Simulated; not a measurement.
# Mg3Zn5S8 at 2 levels of theory: results, times and hardware

The system is a periodic cell of composition Mg3Zn5S8. A run at the r²SCAN level (64 atoms, 1×1×1 shifted k mesh) took 6.0 s, on one NVIDIA GB300 GPU and 8 threads of an Arm Neoverse V2. Every run below took under ten seconds.

Cell: 64 atoms, space group P1, edges of 10.933 Å, angles of 90°, 20.42 Å³ per atom. Single point with forces, populations and analysis of states, computed with an electronic-structure code. Settings: plane waves to 500 eV with PAW; a 1×1×1 shifted k mesh; no spin polarisation; symmetry off. r²SCAN took 6.0 s on one NVIDIA GB300 GPU and 8 threads of an Arm Neoverse V2. Result: gap 4.03 eV, largest force 0.128 eV/Å.

Starting cell: 64 atoms, space group P1, edges of 10.937 Å, angles of 90°, 20.44 Å³ per atom. Relaxation of the atoms and part of the cell, computed with an electronic-structure code. Further output: populations. Settings: plane waves to 420 eV with PAW; a 1×1×1 shifted k mesh; no spin polarisation; symmetry off. PBEsol took 7.4 s on one NVIDIA GB300 GPU and 8 threads of an Arm Neoverse V2. Result: relaxed volume 20.42 Å³/atom, gap 3.35 eV.

The r²SCAN run was launched with `dft run in.yaml --threads 8 --pin off --max-ram 118750MiB --runs-dir r --events-out ev --progress --plain --backend cuda --devices 0,`.

Each time is the wall time of a single run on a host shared with other jobs, which makes it rough. Other jobs may have used the GPU too. The program was a development build of December 2026, and later builds may differ in speed. Gaps are read on the k mesh, which can miss the band edges. The results hold for the settings shown, and need not be converged.
